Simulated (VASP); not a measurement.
# How long does r²SCAN take for CsC?

The system is a crystal of composition CsC. A relaxation of cell and atoms at the r²SCAN level (2 atoms, 8×8×8 k mesh) finished in 2.5 min in VASP, with 1 MPI rank on an Intel Xeon. Every run below took under five minutes.

Starting cell: 2 atoms, space group Pm-3m, edges of 4.012 Å, angles of 90°, 32.29 Å³ per atom. Relaxations of cell and atoms, run with VASP 6.6.1. Further output: populations. Settings: plane waves to 600 eV with PAW (C, Cs_sv); an 8×8×8 k mesh; spin-polarised.
- LDA: 73 s with 1 MPI rank on an AMD EPYC (Zen 5); relaxed volume 28.29 Å³/atom, no gap, net moment 2.98 μB
- r²SCAN: 2.5 min with 1 MPI rank on an Intel Xeon; relaxed volume 32.75 Å³/atom, gap 1.29 eV, net moment 3.00 μB

No cost ratio is given, since the runs differ in hardware and settings. The cell relaxes to 32.75 Å³ per atom with r²SCAN, against 28.29 with LDA. The time of r²SCAN includes a first step with PBE, which took 18 s.

Each step of the r²SCAN run was launched with `mpirun -np 1 vasp_std > vasp.out`.

Times are wall-clock times, each measured once on a shared host, where other jobs can slow it. Gaps are read on the k mesh, which can miss the band edges. The results hold for the settings shown, and need not be converged.
